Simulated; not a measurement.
# CRu at 15 levels of theory: results, times and hardware

CRu has 2 atoms, and is taken here as neutral and with spin multiplicity 1. A run at the CCSDT(Q)/def2-TZVPP level (87 basis functions) needed 13 s, on one NVIDIA H100 GPU and 2 threads of an AMD EPYC 7R13 (Zen 3). Every run below took under a minute.

Neighbour distances: Ru–C 1.61 Å. Single points, computed with an electronic-structure code. Settings: core potential.

| Method | Basis | Energy (hartree) | Correlation energy (hartree) | Dipole (D) | Wall time | Hardware | Notes |
| --- | --- | --- | --- | --- | --- | --- | --- |
| PBE | def2-TZVPP (87 functions) | −132.87703 | – | – | 16 s | 1 thread, AMD EPYC 7R13 (Zen 3) | unrestricted |
| r²SCAN | def2-TZVPP (87 functions) | −132.90172 | – | 3.29 | 37 s | 1 thread, AMD EPYC 7R13 (Zen 3) | unrestricted; also forces |
| HF | def2-TZVPP (87 functions) | −131.85585 | – | – | 11 s | 1 thread, AMD EPYC 7R13 (Zen 3) | unrestricted |
| B3LYP | def2-TZVPP (87 functions) | −132.91880 | – | – | 8.0 s | 1 thread, AMD EPYC 7R13 (Zen 3) | unrestricted |
| CAM-B3LYP | def2-TZVPP (87 functions) | −132.80472 | – | – | 9.5 s | 1 thread, AMD EPYC 7R13 (Zen 3) | unrestricted |
| PBE0 | def2-TZVPP (87 functions) | −132.81879 | – | 3.55 | 6.5 s | 1 thread, AMD EPYC 7R13 (Zen 3) | unrestricted; also forces |
| B2PLYP | def2-TZVPP (87 functions) | −132.67664 | – | – | 18 s | 1 thread, AMD EPYC 7R13 (Zen 3) | 5 frozen orbitals; unrestricted |
| MP2 | def2-SVP (45 functions) | −132.08480 | −0.30474 | – | 5.0 s | 1 thread, Arm Neoverse V1 | 5 frozen orbitals; unrestricted; density fitting |
| RPA@PBE | def2-TZVPP (87 functions) | −132.47920 | −0.68387 | – | 14 s | 1 thread, AMD EPYC 7R13 (Zen 3) | 5 frozen orbitals; unrestricted |
| CCSD(T) | def2-TZVPP (87 functions) | −132.31471 | −0.49748 | – | 9.5 s | 1 thread, AMD EPYC 7R13 (Zen 3) | 5 frozen orbitals; also forces |
| CCSD(T) | def2-QZVPP (145 functions) | −132.34498 | −0.52189 | – | 18 s | 1 × NVIDIA H100 + 2 threads, AMD EPYC 7R13 (Zen 3) | 5 frozen orbitals |
| CCSDT(Q) | def2-TZVPP (87 functions) | −132.31886 | −0.50163 | – | 13 s | 1 × NVIDIA H100 + 2 threads, AMD EPYC 7R13 (Zen 3) | 5 frozen orbitals |

No ratio to PBE/def2-TZVPP is drawn for the higher levels, because of different hardware or settings or searches for a lower state. ⟨S²⟩ of the unrestricted determinant reaches 1.91, against 0.00 for a pure spin state. CCSDT(Q)/def2-TZVPP lies 4.15 millihartree below CCSD(T)/def2-TZVPP.

Neighbour distances at the start: Ru–C 1.57 Å. Geometry optimisations, run with an electronic-structure code. Settings: def2-TZVPP (87 functions); core potential. Hardware for each run: 2 threads of an Intel Xeon at 2.5 GHz (Skylake/Cascade Lake).

| Method | Energy (hartree) | Dipole (D) | Wall time | Notes |
| --- | --- | --- | --- | --- |
| PBE-D4 | −132.87161 | 4.03 | 26 s |  |
| r²SCAN-D4 | −132.89060 | 4.18 | 26 s |  |
| B3LYP-D4 | −132.91774 | 4.12 | 15 s |  |
| B2PLYP | −132.78296 | – | 47 s | 1 frozen orbital |

No ratio to PBE-D4 is drawn for r²SCAN-D4, B3LYP-D4 or B2PLYP, because of possibly different numbers of steps.

Another geometry was used too. Neighbour distances: Ru–C 1.58 Å. Single points, computed with an electronic-structure code. Settings: def2-SVP (45 functions); core potential. Each one ran with 1 thread of an Arm Neoverse V2.

| Method | Energy (hartree) | Wall time | Notes |
| --- | --- | --- | --- |
| PBE | −132.80383 | 13 s | unrestricted |
| SC-NEVPT2(2,3) | −132.14519 | 6.0 s | frozen core |

No ratio is drawn from the two times, since the runs differ in settings. ⟨S²⟩ of the unrestricted determinant reaches 0.63, against 0.00 for a pure spin state.

The CCSDT(Q)/def2-TZVPP run was launched with `dft run in.yaml --threads 2 --pin off --events-out ev --progress --plain --max-ram 16896MiB --backend cuda --devices 0, --max-vram 18GiB`.

Times are wall-clock times, each measured once on a shared host, where other jobs can slow it. Other jobs may have used the GPU too. The program was a development build of December 2026, and later builds may differ in speed. Unless noted, its times include a search for a lower state from other starts. The results hold for the settings shown, and need not be converged.
